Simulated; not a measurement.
C4H6Cl2Si: results and run times by method

C4H6Cl2Si (SMILES C=C[Si](Cl)(Cl)C=C) has 13 atoms, and is taken here as neutral and with spin multiplicity 1. A run at the CCSD(T)/def2-SVP level (140 basis functions) took 16 s, on 4 threads of an Arm Neoverse V2. Every run below took under a minute.

Neighbour distances: Si–Cl 2.05 Å, Si–C 1.85 Å, C–C 1.33 Å, C–H 1.09 Å. Single points, computed with an electronic-structure code. Each one ran with 4 threads of an Arm Neoverse V2.

Method     Basis                       Energy (hartree)  Correlation energy (hartree)  HOMO–LUMO gap (eV)  Dipole (D)  Wall time  Notes
LDA        def2-TZVPP (334 functions)  −1360.50367       –                             5.00                –           2.1 s
BLYP-D4    def2-TZVPP (334 functions)  −1366.04538       –                             5.08                –           3.4 s
B97M-V     def2-TZVPP (334 functions)  −1365.79840       –                             5.62                –           16 s
r²SCAN-D4  def2-TZVPP (334 functions)  −1365.92233       –                             5.53                2.72        7.5 s      also forces
HF         6-31G* (122 functions)      −1362.92165       –                             –                   3.76        1.3 s      also forces
HSE06-D4   def2-TZVPP (334 functions)  −1365.46241       –                             6.46                –           6.5 s
PBE0-D4    def2-TZVPP (334 functions)  −1365.49433       –                             7.25                –           6.0 s
ωB97X-V    def2-TZVPP (334 functions)  −1365.87343       –                             11.81               –           13 s
PBE-QIDH   def2-TZVPP (334 functions)  −1365.20705       –                             –                   –           12 s       19 frozen orbitals
MP2        def2-TZVPP (334 functions)  −1364.20798       −1.13288                      –                   –           7.0 s      19 frozen orbitals
RPA@PBE    def2-TZVPP (334 functions)  −1364.87317       −1.87395                      –                   –           8.5 s      19 frozen orbitals
CCSD(T)    def2-SVP (140 functions)    −1363.46360       −0.98356                      –                   –           16 s       19 frozen orbitals

At the same numerical settings on the same kind of machine, PBE-QIDH/def2-TZVPP took about 5.5 times as long as LDA/def2-TZVPP, MP2/def2-TZVPP about 3.3 times and RPA@PBE/def2-TZVPP about 4.0 times. No ratio to LDA/def2-TZVPP is drawn for r²SCAN-D4/def2-TZVPP or CCSD(T)/def2-SVP, since the runs differ in settings.

The CCSD(T)/def2-SVP run was launched with:
    dft run in.yaml --threads 4 --pin off --events-out ev --progress --plain --max-ram 11315MiB

Each time is the wall time of a single run on a host shared with other jobs, which makes it rough. The times of the program are those of a development build of December 2026. Unless noted, its times include a search for a lower state from other starts. The results hold for the settings shown, and need not be converged.
